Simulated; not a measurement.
Timings for SrIn15O23: PBE, HSE06 and more

The system is a supercell of composition SrIn15O23 with a charge of −1 per cell. A run at the HSE06 level (39 atoms, 1×1×1 shifted k mesh) finished in 54 s, on 8 threads of an Arm Neoverse V1, building on an earlier run. Every run below took under a minute.

Cell: 39 atoms, edges of 8.910 Å, angles of 109.5°, 13.96 Å³ per atom. Single points with forces, run with an electronic-structure code. Settings: a 1×1×1 shifted k mesh; no spin polarisation. Each one ran with 8 threads of an Arm Neoverse V1.

Method  Basis                         Gap (eV)  Largest force (eV/Å)  Wall time  Notes
LDA     PAW (an earlier set), 420 eV  1.56      0.338                 5.0 s
PBE     PAW (an earlier set), 550 eV  1.67      0.042                 7.9 s
r²SCAN  PAW (an earlier set), 500 eV  1.99      0.191                 9.3 s
HSE06   PAW (an earlier set), 420 eV  2.56      0.259                 54 s       started from an earlier run; also populations and analysis of states

No ratio to PBE is drawn for r²SCAN or HSE06, since the runs differ in settings. The gap is 1.00 eV wider with HSE06 than with LDA.

The HSE06 run was launched with:
    dft run input.yaml --threads 8 --pin off --max-ram 19783MiB --backend cpu --events-out ev --progress --plain --runs-dir out

Each time is the wall time of a single run on a shared host, where other jobs can slow it. The program was a development build of December 2026, and later builds may differ in speed. Gaps lie between the cell's highest filled and lowest empty level on the k mesh. The 1×1×1 mesh is coarse, and a denser one would cost more. Results belong to these settings; their convergence is not shown here.
